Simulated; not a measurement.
# C7H7F at 7 levels of theory: results, times and hardware

C7H7F has 15 atoms, and is taken here with a charge of +1 and with spin multiplicity 2. A run at the MP2/def2-QZVPP level (666 basis functions) needed 22 s, on one NVIDIA H100 GPU and 2 threads of an AMD EPYC 7R13 (Zen 3). Every run below took under a minute.

Neighbour distances: C–F 1.34 Å, C–C 1.38 to 1.50 Å, C–H 1.08 to 1.09 Å. Single points, computed with an electronic-structure code. Settings: unrestricted. Each run used one NVIDIA H100 GPU and 2 threads of an AMD EPYC 7R13 (Zen 3).

| Method | Basis | Energy (hartree) | Correlation energy (hartree) | Wall time | Notes |
| --- | --- | --- | --- | --- | --- |
| PBE-D4 | def2-TZVPP (346 functions) | −370.18881 | – | 7.5 s |  |
| r²SCAN-D4 | def2-TZVPP (346 functions) | −370.42999 | – | 9.5 s |  |
| B3LYP-D4 | def2-TZVPP (346 functions) | −370.65183 | – | 5.5 s |  |
| PBE0-D4 | def2-TZVPP (346 functions) | −370.21164 | – | 7.5 s |  |
| ωB97M-V | def2-TZVPP (346 functions) | −370.48171 | – | 19 s |  |
| B2PLYP | def2-TZVPP (346 functions) | −370.32440 | – | 15 s | 8 frozen orbitals |
| MP2 | def2-TZVPP (346 functions) | −369.75087 | −1.30175 | 17 s | 8 frozen orbitals |
| MP2 | def2-QZVPP (666 functions) | −369.85826 | −1.39352 | 22 s | 8 frozen orbitals |

No ratio to PBE-D4/def2-TZVPP is drawn for the higher levels, because of different settings or searches for a lower state.

The MP2/def2-QZVPP run was launched with `dft run in.yaml --threads 2 --pin off --events-out ev --progress --plain --max-ram 32768MiB --backend cuda --devices 0, --max-vram 18GiB`.

Times are wall-clock times, each measured once on a shared host, where other jobs can slow it. Other jobs may have used the GPU too. The program was a development build of December 2026, and later builds may differ in speed. Unless noted, its times include a search for a lower state from other starts. The results hold for the settings shown, and need not be converged.
